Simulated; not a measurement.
# Si9H14: results and run times by method

Si9H14 has 23 atoms, and is taken here as neutral and with spin multiplicity 1. A run at the CCSD(T)/def2-TZVPP level needed 50 s, on one NVIDIA H100 GPU and 4 threads of an AMD EPYC 7R13 (Zen 3).

Neighbour distances: Si–Si 2.34 to 2.40 Å, Si–H 1.49 to 1.68 Å. The geometry comes from a search for a transition state. Single points, computed with an electronic-structure code. Settings: def2-TZVPP. Each one ran with one NVIDIA H100 GPU and 4 threads of an AMD EPYC 7R13 (Zen 3).

| Method | Energy (hartree) | Dipole (D) | Wall time | Notes |
| --- | --- | --- | --- | --- |
| LDA | −2603.41298 | 2.62 | 8.2 s | also forces |
| PBE-D4 | −2612.59446 | 2.64 | 7.9 s | also forces |
| B97M-V | −2613.25073 | 2.78 | 7.4 s | also forces |
| r²SCAN-D4 | −2613.67462 | 2.80 | 9.7 s | also forces |
| B3LYP-D4 | −2614.12899 | 2.86 | 7.5 s | also forces |
| PBE0-D4 | −2612.84623 | 2.89 | 6.5 s | also forces |
| ωB97M-V | −2613.65938 | 3.01 | 9.3 s | also forces |
| PBE-QIDH | −2612.02331 | – | 10 s |  |
| MP2 | −2609.65149 | – | 4.4 s |  |
| CCSD(T) | −2609.85022 | – | 50 s |  |

No ratio to PBE-D4 is drawn for the higher levels, because of different settings or a GPU on a shared host.

Each time is the wall time of a single run on a shared host, where other jobs can slow it. Other jobs may have used the GPU too. The times of the program are those of a development build of December 2026. Unless noted, its times include a search for a lower state from other starts. The results hold for the settings shown, and need not be converged.
